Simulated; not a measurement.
# CaAu2Si2 at 2 levels of theory: results, times and hardware

The system is a periodic cell of composition CaAu2Si2. A run at the r²SCAN level (5 atoms, 8×8×8 k mesh) took 22 s, on 1 thread of an AMD EPYC 9R45 (Zen 5).

Starting cell: 5 atoms, edges of 7.457, 7.457 and 3.290 Å, angles of 90.2°, 90.2° and 36°, 21.50 Å³ per atom. Relaxation of cell and atoms, run with an electronic-structure code. Settings: plane waves to 420 eV with PAW; a 4×4×5 k mesh; no spin polarisation. PBE took 35 s on 1 thread of an AMD EPYC 9R45 (Zen 5). Result: relaxed volume 19.85 Å³/atom, no gap.

Another cell: 5 atoms, space group C2/m, edges of 6.242, 6.242 and 4.475 Å, angles of 103.2°, 103.2° and 35.8°, 19.79 Å³ per atom. Single point with forces and stress, run with an electronic-structure code. Settings: plane waves to 500 eV with PAW; an 8×8×8 k mesh; no spin polarisation. r²SCAN took 22 s on 1 thread of an AMD EPYC 9R45 (Zen 5). Result: no gap, pressure −2.0 GPa, largest force 0.094 eV/Å.

The r²SCAN run was launched with `dft run input.yaml --threads 1 --pin off --max-ram 2560MiB --backend cpu --events-out ev --progress --plain --runs-dir out`.

Times are wall-clock times, each measured once on a shared host, where other jobs can slow it. The program was a development build of December 2026, and later builds may differ in speed. The results hold for the settings shown, and need not be converged.
